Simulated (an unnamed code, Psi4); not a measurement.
# The cost of calculations on CH3Cl2Sc

CH3Cl2Sc (SMILES [CH3][Sc]([Cl])[Cl]) has 7 atoms, and is taken here as neutral and with spin multiplicity 1. A run at the CCSD(T)/def2-TZVPP level (221 basis functions) finished in 82 s in the unnamed code, on 4 threads of an Arm Neoverse V2.

Neighbour distances: Sc–Cl 2.29 Å, Sc–C 2.14 Å, C–H 1.10 Å. Single points, run with the unnamed code. Hardware for each run: 4 threads of an Arm Neoverse V2.

| Method | Basis | Energy (hartree) | Correlation energy (hartree) | HOMO–LUMO gap (eV) | Dipole (D) | Wall time | Notes |
| --- | --- | --- | --- | --- | --- | --- | --- |
| LDA | def2-TZVPP (221 functions) | −1715.92547 | – | 2.67 | – | 1.1 s |  |
| BLYP-D4 | def2-TZVPP (221 functions) | −1721.22601 | – | 2.60 | – | 2.3 s |  |
| B97M-V | def2-TZVPP (221 functions) | −1720.79806 | – | 3.22 | – | 8.5 s |  |
| r²SCAN-D4 | def2-TZVPP (221 functions) | −1721.11177 | – | 3.31 | 1.46 | 4.6 s | also forces |
| CAM-B3LYP-D4 | def2-TZVPP (221 functions) | −1721.26234 | – | 7.36 | – | 3.4 s |  |
| HSE06-D4 | def2-TZVPP (221 functions) | −1720.65971 | – | 4.30 | – | 2.9 s |  |
| PBE0-D4 | def2-TZVPP (221 functions) | −1720.68628 | – | 5.09 | – | 2.8 s |  |
| PBE-QIDH | def2-TZVPP (221 functions) | −1720.40114 | – | – | – | 4.7 s | 16 frozen orbitals |
| MP2 | def2-QZVPP (380 functions) | −1719.58389 | −0.94101 | – | – | 11 s | 16 frozen orbitals |
| RPA@PBE | def2-TZVPP (221 functions) | −1719.92304 | −1.39717 | – | – | 4.2 s | 16 frozen orbitals |
| CCSD(T) | def2-TZVPP (221 functions) | −1719.54375 | −0.94187 | – | – | 82 s | 16 frozen orbitals |

With matching settings and hardware, PBE-QIDH/def2-TZVPP took about 4.3 times as long as LDA/def2-TZVPP, RPA@PBE/def2-TZVPP about 3.8 times and CCSD(T)/def2-TZVPP about 75 times. No ratio to LDA/def2-TZVPP is drawn for r²SCAN-D4/def2-TZVPP or MP2/def2-QZVPP, since the runs differ in settings.

Neighbour distances: Sc–Cl 2.29 Å, Sc–C 2.14 Å, C–H 1.10 Å. Single points, computed with Psi4 1.11. Settings: density fitting. Hardware for each run: 2 threads of an Intel Xeon Platinum 8259CL (Cascade Lake).

| Method | Basis | Energy (hartree) | Correlation energy (hartree) | HOMO–LUMO gap (eV) | Dipole (D) | Notes |
| --- | --- | --- | --- | --- | --- | --- |
| PBE-D4 | def2-TZVPP (221 functions) | −1720.57535 | – | 2.75 | 1.38 |  |
| r²SCAN-D4 | def2-TZVPP (221 functions) | −1721.11153 | – | 3.30 | 1.46 |  |
| ωB97M-V | def2-TZVPP (221 functions) | −1721.10739 | – | 9.16 | 1.39 |  |
| MP2 | def2-QZVPP (380 functions) | −1719.58356 | −0.94064 | – | – | 16 frozen orbitals; density fitting for correlation |
| CCSD(T) | def2-TZVPP (221 functions) | −1719.54472 | −0.94279 | – | – | 16 frozen orbitals; density fitting for correlation |

No ratio to PBE-D4/def2-TZVPP is drawn for the higher levels, since the runs differ in settings.

The CCSD(T)/def2-TZVPP (unnamed code) run was launched with `dft run in.yaml --threads 4 --pin off --events-out ev --progress --plain --max-ram 10444MiB`.

Times are wall-clock times, each measured once on a host shared with other jobs, which makes it rough. The unnamed code was a development build of December 2026, and later builds may differ in speed. Unless noted, its times include a search for a lower state from other starts. Results belong to these settings; their convergence is not shown here.
